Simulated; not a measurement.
Timings for C3H9O3P: PBE, CCSD(T) and more

C3H9O3P has 16 atoms, and is taken here as neutral and with spin multiplicity 1. A run at the CCSD(T)/def2-TZVPP level took 6.7 s, on one NVIDIA H100 GPU and 4 threads of an AMD EPYC 7R13 (Zen 3). Every run below took under ten seconds.

Neighbour distances include: P–O 1.62 to 1.67 Å, C–O 1.44 Å, C–C 1.52 Å, O–H 0.96 to 0.97 Å. Single points, run with an electronic-structure code. Settings: def2-TZVPP.

Method     Energy (hartree)  Dipole (D)  Wall time  Hardware                                               Notes
LDA        −683.01411        1.14        1.5 s      8 threads, Intel Xeon Platinum 8559C (Emerald Rapids)  also forces
PBE-D4     −686.44794        1.12        1.9 s      8 threads, Intel Xeon Platinum 8559C (Emerald Rapids)  also forces
B97M-V     −686.84201        1.14        6.2 s      8 threads, Intel Xeon Platinum 8559C (Emerald Rapids)  also forces
r²SCAN-D4  −686.79141        1.15        2.8 s      8 threads, Intel Xeon Platinum 8559C (Emerald Rapids)  also forces
B3LYP-D4   −687.04226        1.10        4.6 s      8 threads, Intel Xeon Platinum 8559C (Emerald Rapids)  also forces
PBE0-D4    −686.49136        1.12        3.8 s      8 threads, Intel Xeon Platinum 8559C (Emerald Rapids)  also forces
ωB97M-V    −686.85028        1.11        7.5 s      8 threads, Intel Xeon Platinum 8559C (Emerald Rapids)  also forces
PBE-QIDH   −686.35097        –           5.6 s      8 threads, Intel Xeon Platinum 8559C (Emerald Rapids)
MP2        −685.79571        –           3.9 s      8 threads, Intel Xeon Platinum 8559C (Emerald Rapids)
CCSD(T)    −685.89773        –           6.7 s      1 × NVIDIA H100 + 4 threads, AMD EPYC 7R13 (Zen 3)

On like hardware and at like settings, r²SCAN-D4 took about 1.5 times as long as PBE-D4, and ωB97M-V about 4.0 times. No ratio to PBE-D4 is drawn for PBE-QIDH, MP2 or CCSD(T), since the runs differ in hardware or settings.

The MP2 run was launched with:
    dft run input.yaml --threads 8 --pin off --max-ram 18432MiB --backend cpu --events-out ev --progress --plain --runs-dir out

Each time is the wall time of a single run on a shared host, where other jobs can slow it. Other jobs may have used the GPU too. The program was a development build of December 2026, and later builds may differ in speed. Unless noted, its times include a search for a lower state from other starts. Results belong to these settings; their convergence is not shown here.
